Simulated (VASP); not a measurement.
Timings for LuRu3C: PBE, r²SCAN and more

The system is a crystal of composition LuRu3C. A run at the r²SCAN level (5 atoms, 6×6×6 k mesh) finished in 3.2 min in VASP, with 1 MPI rank on an Intel Xeon Platinum 8259CL (Cascade Lake).

Cell: 5 atoms, space group Pm-3m, edges of 4.102 Å, angles of 90°, 13.81 Å³ per atom. Single points, run with VASP 6.6.1. Settings: plane waves to 520 eV with PAW (C, Lu, Ru_pv); no spin polarisation.

Method     k mesh  Gap (eV)  Pressure (GPa)  Wall time  Hardware                                               Notes
PBE        7×7×7   none      4.2             97 s       1 MPI rank, Intel Xeon 6975P-C (Granite Rapids)
PBEsol-D4  7×7×7   none      −6.0            71 s       1 MPI rank, AMD EPYC 7R13 (Zen 3)                      also fields on a grid
r²SCAN     6×6×6   none      1.7             3.2 min    1 MPI rank, Intel Xeon Platinum 8259CL (Cascade Lake)

No ratio to PBE is drawn for r²SCAN, since the runs differ in hardware and settings. The time of r²SCAN includes a first step with PBE, which took 46 s. A busy host probably lengthened the run of PBE.

Each step of the r²SCAN run was launched with:
    mpirun -np 1 vasp_std > vasp.out

Each time is the wall time of a single run on a host shared with other jobs, which makes it rough. Results belong to these settings; their convergence is not shown here.
